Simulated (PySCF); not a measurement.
# C6H9O: results and run times by method

C6H9O (SMILES CC1C=C([O-])CC1) has 16 atoms, and is taken here with a charge of −1 and with spin multiplicity 1. An NMR calculation at the PBE0/pcSseg-1 level (164 basis functions) needed 16 s in PySCF, on 1 thread of an Intel Xeon Platinum 8488C (Sapphire Rapids). Every run below took under a minute.

Neighbour distances: C–O 1.26 Å, C–C 1.39 to 1.55 Å, C–H 1.10 to 1.12 Å. NMR calculation, computed with PySCF 2.14.0 (with in-house routines). Settings: pcSseg-1 (164 functions); density fitting. PBE0 took 16 s on 1 thread of an Intel Xeon Platinum 8488C (Sapphire Rapids). Result: mean C shielding 115.9 ppm, mean H shielding 29.94 ppm, HOMO–LUMO gap 4.99 eV.

The geometry is the same as above. Single point, run with PySCF 2.14.0 (with in-house routines). Settings: ma-def2-SVP (171 functions); density fitting. ωB97X-D3(BJ) took 9.6 s on 1 thread of an Intel Xeon Platinum 8488C (Sapphire Rapids). Result: energy −309.22310 hartree, HOMO–LUMO gap 6.77 eV.

Times are wall-clock times, each measured once on a shared host, where other jobs can slow it. Results belong to these settings; their convergence is not shown here.
